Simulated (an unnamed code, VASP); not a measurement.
# What PBE and r²SCAN cost for ZnIn

The system is a crystal of composition ZnIn. A relaxation of cell and atoms at the r²SCAN level (2 atoms, 12×12×12 k mesh) needed 6.8 min in VASP, with 1 MPI rank on an Intel Xeon 6975P-C (Granite Rapids).

Starting cell: 2 atoms, space group Pm-3m, edges of 3.476 Å, angles of 90°, 20.99 Å³ per atom. Relaxation of cell and atoms, computed with VASP 6.6.1. Settings: plane waves to 550 eV with PAW (In_d, Zn); a 12×12×12 k mesh; no spin polarisation. r²SCAN took 6.8 min with 1 MPI rank on an Intel Xeon 6975P-C (Granite Rapids). Result: relaxed volume 20.75 Å³/atom, no gap.

The time of r²SCAN includes a first relaxation with PBE, which took 1.7 min.

Starting cell: 2 atoms, space group Pm-3m, edges of 3.541 Å, angles of 90°, 22.21 Å³ per atom. Relaxation of cell and atoms, computed with the unnamed code. Settings: plane waves to 420 eV with PAW; a 16×16×16 k mesh; no spin polarisation. PBE result: relaxed volume 21.89 Å³/atom, no gap.

Each step of the r²SCAN run was launched with `mpirun -np 1 vasp_std > vasp.out`.

Each time is the wall time of a single run on a host shared with other jobs, which makes it rough. Results belong to these settings; their convergence is not shown here.
